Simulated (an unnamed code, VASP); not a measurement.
# Ta8N8 at 2 levels of theory: results, times and hardware

The system is a slab of composition Ta8N8. A relaxation of the atoms at the r²SCAN+rVV10 level (16 atoms, 16×12×1 k mesh) took 13 min in the unnamed code, on 4 threads of an Intel Xeon 6975P-C (Granite Rapids).

Starting cell: 16 atoms, edges of 3.102, 4.387 and 24.857 Å, angles of 90°. Relaxation of the atoms, run with the unnamed code. Further output: fields on a grid. Settings: plane waves to 500 eV with PAW (an earlier set); a 16×12×1 k mesh; no spin polarisation. r²SCAN+rVV10 took 13 min on 4 threads of an Intel Xeon 6975P-C (Granite Rapids). Result: no gap.

Another structure of this composition, at the start: 16 atoms, edges of 6.244, 6.244 and 25.719 Å, angles of 90°, 90° and 120°. Relaxation of the atoms, run with VASP 6.6.1. Settings: plane waves to 520 eV with PAW (N, Ta_pv); a 6×6×1 k mesh; no spin polarisation; PBE. Result: gap 0.02 eV.

The r²SCAN+rVV10 run was launched with `dft run input.yaml --threads 4 --pin off --max-ram 10240MiB --backend cpu --events-out ev --progress --plain --runs-dir out`.

Times are wall-clock times, each measured once on a host shared with other jobs, which makes it rough. The unnamed code was a development build of December 2026, and later builds may differ in speed. Gaps lie between the cell's highest filled and lowest empty level on the k mesh. The results hold for the settings shown, and need not be converged.
